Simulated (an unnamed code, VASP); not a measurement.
# How long does r²SCAN take for Rh3H?

The system is a crystal of composition Rh3H. A run at the r²SCAN level (8 atoms, 4×4×5 k mesh) finished in 13 s in the unnamed code, on 1 thread of an Arm Neoverse V1.

Starting cell: 8 atoms, space group P6_3/mmc, edges of 4.085, 4.085 and 7.137 Å, angles of 90°, 90° and 120°, 12.89 Å³ per atom. Relaxation of cell and atoms, run with VASP 6.6.1. Settings: plane waves to 500 eV with PAW (H, Rh_pv); a 6×6×4 k mesh; no spin polarisation; PBE. Result: relaxed volume 11.85 Å³/atom, no gap.

Another cell: 8 atoms, space group P6_3/mmc, edges of 5.057, 5.057 and 4.039 Å, angles of 90°, 90° and 120°, 11.18 Å³ per atom. Single point with forces, stress and fields on a grid, computed with the unnamed code. Settings: plane waves to 500 eV with PAW; a 4×4×5 k mesh; no spin polarisation. r²SCAN took 13 s on 1 thread of an Arm Neoverse V1. Result: no gap, pressure 25.3 GPa, largest force 2.744 eV/Å.

The forces show that the atoms are well away from equilibrium.

The r²SCAN run was launched with `dft run input.yaml --threads 1 --pin off --max-ram 2560MiB --backend cpu --events-out ev --progress --plain --runs-dir out`.

Times are wall-clock times, each measured once on a shared host, where other jobs can slow it. The times of the unnamed code are those of a development build of December 2026. The results hold for the settings shown, and need not be converged.
